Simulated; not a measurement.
# What r²SCAN and MP2 cost for AlSiHOClF

AlSiHOClF has 6 atoms, and is taken here as neutral and with spin multiplicity 1. A run at the MP2/def2-TZVPP level (202 basis functions) needed 11 s, on 1 thread of an Intel Xeon Platinum 8259CL (Cascade Lake). Every run below took under a minute.

Neighbour distances include: Si–Cl 2.38 Å, Al–Cl 2.41 Å, Al–Si 2.86 Å, Al–F 1.67 Å. Single points, computed with an electronic-structure code. Hardware for each run: 1 thread of an Intel Xeon Platinum 8259CL (Cascade Lake).

| Method | Basis | Energy (hartree) | Correlation energy (hartree) | HOMO–LUMO gap (eV) | Dipole (D) | Wall time | Notes |
| --- | --- | --- | --- | --- | --- | --- | --- |
| PBE0 | def2-TZVPD (221 functions) | −1167.55024 | – | 5.76 | 3.57 | 17 s | also forces |
| MP2 | def2-TZVPP (202 functions) | −1166.41259 | −0.84887 | – | – | 11 s | 17 frozen orbitals |
| CCSD(T) | def2-SVP (87 functions) | −1165.67757 | −0.68807 | – | – | 8.7 s | 17 frozen orbitals |

No ratio to PBE0/def2-TZVPD is drawn for MP2/def2-TZVPP or CCSD(T)/def2-SVP, since the runs differ in settings.

Another geometry was used too. Neighbour distances include: Si–Cl 2.61 Å, Al–Cl 2.17 Å, Al–Si 2.76 Å, Al–F 1.65 Å. Single point, run with an electronic-structure code. Settings: def2-SVP (87 functions); no search from other starts. r²SCAN-D4 took 2.9 s on 1 thread of an Intel Xeon Platinum 8259CL (Cascade Lake). Result: energy −1167.37447 hartree, HOMO–LUMO gap 3.70 eV.

The MP2/def2-TZVPP run was launched with `dft run input.yaml --threads 1 --pin off --max-ram 2610MiB --events-out events.jsonl --progress --plain --runs-dir runs`.

Times are wall-clock times, each measured once on a host shared with other jobs, which makes it rough. The times of the program are those of a development build of December 2026. Unless noted, its times include a search for a lower state from other starts. Results belong to these settings; their convergence is not shown here.
